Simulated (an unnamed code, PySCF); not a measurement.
# C4H6N2S: results and run times by method

C4H6N2S (SMILES CCc1cnns1) has 13 atoms, and is taken here as neutral and with spin multiplicity 1. A TDDFT calculation at the B3LYP/def2-SVPD level (195 basis functions) finished in PySCF.

Neighbour distances include: N–S 1.66 Å, C–S 1.72 Å, N–N 1.25 Å, C–N 1.34 Å. Single points, computed with the unnamed code. Each run used 4 threads of an Arm Neoverse V1.

| Method | Basis | Energy (hartree) | Wall time | Notes |
| --- | --- | --- | --- | --- |
| r²SCAN-D4 | def2-SVP (132 functions) | −663.19268 | 1.7 s | no search from other starts |
| HF | STO-3G (45 functions) | −653.73281 | 0.16 s |  |

No cost ratio is given, since the runs differ in settings.

Another geometry was used too. Neighbour distances include: N–S 1.70 Å, C–S 1.74 Å, N–N 1.27 Å, C–N 1.33 Å. TDDFT calculation with polarisability and fields on a grid, run with PySCF 2.14.0 (with in-house routines). Settings: def2-SVPD (195 functions); density fitting; B3LYP (5 singlets and 2 triplets). Result: lowest singlet excitation 3.87 eV, HOMO–LUMO gap 5.22 eV.

The r²SCAN-D4/def2-SVP run was launched with `dft run input.yaml --threads 4 --pin off --max-ram 7830MiB --events-out events.jsonl --progress --plain --runs-dir runs`.

Times are wall-clock times, each measured once on a shared host, where other jobs can slow it. The times of the unnamed code are those of a development build of December 2026. Unless noted, its times include a search for a lower state from other starts. Results belong to these settings; their convergence is not shown here.
